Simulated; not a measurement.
# GeSi2NH7ClF: results and run times by method

GeSi2NH7ClF has 13 atoms, and is taken here with a charge of +1 and with spin multiplicity 2. A run at the CCSD(T)/def2-TZVPP level (334 basis functions) took 1.7 min, on one NVIDIA H100 GPU and 2 threads of an AMD EPYC 7R13 (Zen 3). Every run below took under five minutes.

Neighbour distances include: Ge–Cl 2.13 Å, Ge–F 1.73 Å, Ge–N 1.81 Å, Si–N 1.74 to 1.75 Å. Single points, run with an electronic-structure code. Settings: unrestricted. Each one ran with one NVIDIA H100 GPU and 2 threads of an AMD EPYC 7R13 (Zen 3).

| Method | Basis | Energy (hartree) | Correlation energy (hartree) | Wall time | Notes |
| --- | --- | --- | --- | --- | --- |
| PBE-D4 | def2-TZVPP (334 functions) | −3273.91645 | – | 23 s |  |
| r²SCAN-D4 | def2-TZVPP (334 functions) | −3274.72170 | – | 22 s |  |
| B3LYP-D4 | def2-TZVPP (334 functions) | −3275.00327 | – | 21 s |  |
| PBE0-D4 | def2-TZVPP (334 functions) | −3274.06274 | – | 15 s |  |
| ωB97M-V | def2-TZVPP (334 functions) | −3274.63227 | – | 26 s |  |
| B2PLYP | def2-TZVPP (334 functions) | −3274.03352 | – | 13 s | 26 frozen orbitals |
| MP2 | def2-QZVPP (623 functions) | −3272.13883 | −1.43450 | 28 s | 26 frozen orbitals |
| CCSD(T) | def2-TZVPP (334 functions) | −3271.83593 | −1.21346 | 1.7 min | 26 frozen orbitals |

No ratio to PBE-D4/def2-TZVPP is drawn for the higher levels, because of different settings or searches for a lower state. A busy host probably lengthened these runs.

The CCSD(T)/def2-TZVPP run was launched with `dft run in.yaml --threads 2 --pin off --events-out ev --progress --plain --max-ram 32768MiB --backend cuda --devices 0, --max-vram 18GiB`.

Times are wall-clock times, each measured once on a host shared with other jobs, which makes it rough. Other jobs may have used the GPU too. The program was a development build of December 2026, and later builds may differ in speed. Unless noted, its times include a search for a lower state from other starts. Results belong to these settings; their convergence is not shown here.
